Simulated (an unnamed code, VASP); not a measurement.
# How long does r²SCAN take for RhB2N3?

The system is a crystal of composition RhB2N3. A relaxation of cell and atoms at the r²SCAN+rVV10 level (6 atoms, 10×10×10 k mesh) finished in 2.6 min in the unnamed code, on 2 threads of an Arm Neoverse V2.

Starting cell: 6 atoms, space group Imm2, edges of 4.761 Å, angles of 148.1°, 63.2° and 127.1°, 7.51 Å³ per atom. Relaxation of cell and atoms, run with the unnamed code. Settings: plane waves to 500 eV with PAW; a 10×10×10 k mesh; no spin polarisation. r²SCAN+rVV10 took 2.6 min on 2 threads of an Arm Neoverse V2. Result: relaxed volume 7.56 Å³/atom, no gap.

The cell is the same as at the start above. Single point with forces and stress, computed with VASP 6.6.1. Settings: plane waves to 600 eV with PAW (B, N, Rh_pv); an 8×8×8 k mesh; no spin polarisation; PBEsol. Result: no gap, pressure −0.1 GPa, largest force 0.020 eV/Å.

The r²SCAN+rVV10 run was launched with `dft run input.yaml --threads 2 --pin off --max-ram 2211MiB --backend cpu --events-out ev --progress --plain --runs-dir out`.

Each time is the wall time of a single run on a shared host, where other jobs can slow it. The unnamed code was a development build of December 2026, and later builds may differ in speed. The results hold for the settings shown, and need not be converged.
